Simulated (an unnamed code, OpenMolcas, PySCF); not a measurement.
PH2: results and run times by method

PH2 has 3 atoms, and is taken here with a charge of −1 and with spin multiplicity 3, which need not be its ground state. A run at the CCSDTQ/aug-cc-pVDZ level (45 basis functions) took 34 s in the unnamed code, on one NVIDIA H100 GPU and 2 threads of an AMD EPYC 7R13 (Zen 3).

Neighbour distances: P–H 1.44 Å. Single points, computed with the unnamed code.

Method    Basis                       Energy (hartree)  Correlation energy (hartree)  Wall time  Hardware                                            Notes
PBE       aug-cc-pVTZ (96 functions)  −342.33689        –                             18 s       1 × NVIDIA H100 + 2 threads, AMD EPYC 7R13 (Zen 3)  unrestricted
r²SCAN    aug-cc-pVTZ (96 functions)  −342.46990        –                             11 s       1 × NVIDIA H100 + 2 threads, AMD EPYC 7R13 (Zen 3)  unrestricted; also forces
HF        aug-cc-pVTZ (96 functions)  −341.85781        –                             2.0 s      1 thread, AMD EPYC 7R13 (Zen 3)                     unrestricted
B3LYP     aug-cc-pVTZ (96 functions)  −342.52416        –                             12 s       1 × NVIDIA H100 + 2 threads, AMD EPYC 7R13 (Zen 3)  unrestricted
ωB97M-V   aug-cc-pVTZ (96 functions)  −342.45855        –                             13 s       1 × NVIDIA H100 + 2 threads, AMD EPYC 7R13 (Zen 3)  unrestricted; also forces
ωB97X-V   aug-cc-pVTZ (96 functions)  −342.43377        –                             13 s       1 × NVIDIA H100 + 2 threads, AMD EPYC 7R13 (Zen 3)  unrestricted
B2PLYP    aug-cc-pVTZ (96 functions)  −342.37003        –                             8.0 s      1 × NVIDIA H100 + 2 threads, AMD EPYC 7R13 (Zen 3)  5 frozen orbitals; unrestricted
RPA@PBE   aug-cc-pVTZ (96 functions)  −342.14985        −0.30525                      14 s       1 × NVIDIA H100 + 2 threads, AMD EPYC 7R13 (Zen 3)  5 frozen orbitals; unrestricted
CCSD(T)   aug-cc-pVTZ (96 functions)  −342.03828        −0.18047                      48 s       1 × NVIDIA H100 + 2 threads, AMD EPYC 7R13 (Zen 3)  5 frozen orbitals; unrestricted; also forces
CCSDT(Q)  aug-cc-pVTZ (96 functions)  −342.03964        −0.18184                      90 s       1 × NVIDIA H100 + 2 threads, AMD EPYC 7R13 (Zen 3)  5 frozen orbitals; unrestricted
CCSDTQ    aug-cc-pVDZ (45 functions)  −341.99235        −0.15900                      34 s       1 × NVIDIA H100 + 2 threads, AMD EPYC 7R13 (Zen 3)  5 frozen orbitals; restricted open-shell

No ratio to PBE/aug-cc-pVTZ is drawn for the higher levels, because of different settings or searches for a lower state. The highest filled level lies above zero in at least one run, where the extra charge is then held only by the finite basis. CCSDT(Q)/aug-cc-pVTZ lies 1.36 millihartree below CCSD(T)/aug-cc-pVTZ.

Another geometry was used too. Neighbour distances: P–H 1.35 Å. Single points, computed with the unnamed code. Settings: 3-21G (17 functions); unrestricted. Hardware for each run: 1 thread of an Arm Neoverse V1.

Method   Energy (hartree)  Correlation energy (hartree)  Wall time  Notes
PBE      −340.41426        –                             0.83 s
MP2      −339.97928        −0.04500                      0.12 s     5 frozen orbitals
full CI  −339.99439        –                             0.75 s     5 frozen orbitals

No ratio to PBE is drawn for MP2 or full CI, because of searches for a lower state.

The geometry is the same as just above. Single points, run with OpenMolcas 26.06. Settings: 6-31G (17 functions). Each one ran with 1 thread of an Arm Neoverse N1.

Method   Energy (hartree)  Notes
PBE      −342.13768        unrestricted
r²SCAN   −342.27688        unrestricted
HF       −341.63595        unrestricted
B3LYP    −342.32399        unrestricted
CCSD(T)  −341.69597        5 frozen orbitals; restricted open-shell

The highest filled level lies above zero in at least one run, where the extra charge is then held only by the finite basis.

Another geometry was used too. Neighbour distances: P–H 1.43 Å. Single points, computed with PySCF 2.14.0 (with in-house routines). Settings: unrestricted. Each run used 1 thread of an Arm Neoverse V1.

Method   Basis                        Energy (hartree)  Correlation energy (hartree)  Notes
HF       aug-cc-pVTZ (96 functions)   −341.85807        –                             density fitting
M06-2X   ma-def2-TZVP (53 functions)  −342.42789        –                             density fitting
MP2      aug-cc-pVTZ (96 functions)   −342.00417        −0.14623                      5 frozen orbitals
CCSD(T)  aug-cc-pVTZ (96 functions)   −342.03829        −0.18036                      5 frozen orbitals

No ratio to HF/aug-cc-pVTZ is drawn for M06-2X/ma-def2-TZVP, MP2/aug-cc-pVTZ or CCSD(T)/aug-cc-pVTZ, since the runs differ in settings. The highest filled level lies above zero in at least one run, where the extra charge is then held only by the finite basis. MP2/aug-cc-pVTZ gives 81 % of the correlation energy of CCSD(T)/aug-cc-pVTZ.

The CCSDTQ/aug-cc-pVDZ run was launched with:
    dft run in.yaml --threads 2 --pin off --events-out ev --progress --plain --max-ram 24576MiB --backend cuda --devices 0, --max-vram 18GiB

Each time is the wall time of a single run on a host shared with other jobs, which makes it rough. Other jobs may have used the GPU too. The unnamed code was a development build of December 2026, and later builds may differ in speed. Unless noted, its times include a search for a lower state from other starts. The results hold for the settings shown, and need not be converged.
